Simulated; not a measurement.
# The cost of calculations on C2H4OSi

C2H4OSi has 8 atoms, and is taken here as neutral and with spin multiplicity 1. A run at the CCSD(T)/def2-TZVPP level (191 basis functions) needed 1.8 min, on 2 threads of an Arm Neoverse N1. Every run below took under five minutes.

Neighbour distances include: Si–C 1.90 to 1.96 Å, C–O 1.34 to 1.74 Å, Si–H 1.49 Å, O–H 0.98 Å. Single points, run with an electronic-structure code. Settings: def2-TZVPP (191 functions). Each one ran with 2 threads of an Arm Neoverse N1.

| Method | Energy (hartree) | Correlation energy (hartree) | HOMO–LUMO gap (eV) | Wall time | Notes |
| --- | --- | --- | --- | --- | --- |
| PBE-D4 | −442.78875 | – | – | 4.4 s |  |
| r²SCAN-D4 | −442.99950 | – | – | 9.0 s |  |
| B3LYP-D4 | −443.14842 | – | – | 5.5 s |  |
| PBE0-D4 | −442.81529 | – | 3.26 | 5.5 s |  |
| ωB97M-V | −443.04089 | – | – | 18 s |  |
| CCSD(T) | −442.36626 | −0.71469 | – | 1.8 min | 8 frozen orbitals |

On like hardware and at like settings, r²SCAN-D4 took about 2.1 times as long as PBE-D4, ωB97M-V about 4.0 times and CCSD(T) about 24 times.

The CCSD(T) run was launched with `dft run in.yaml --threads 2 --pin off --events-out ev --progress --plain --max-ram 4352MiB`.

Times are wall-clock times, each measured once on a host shared with other jobs, which makes it rough. The times of the program are those of a development build of December 2026. Unless noted, its times include a search for a lower state from other starts. The results hold for the settings shown, and need not be converged.
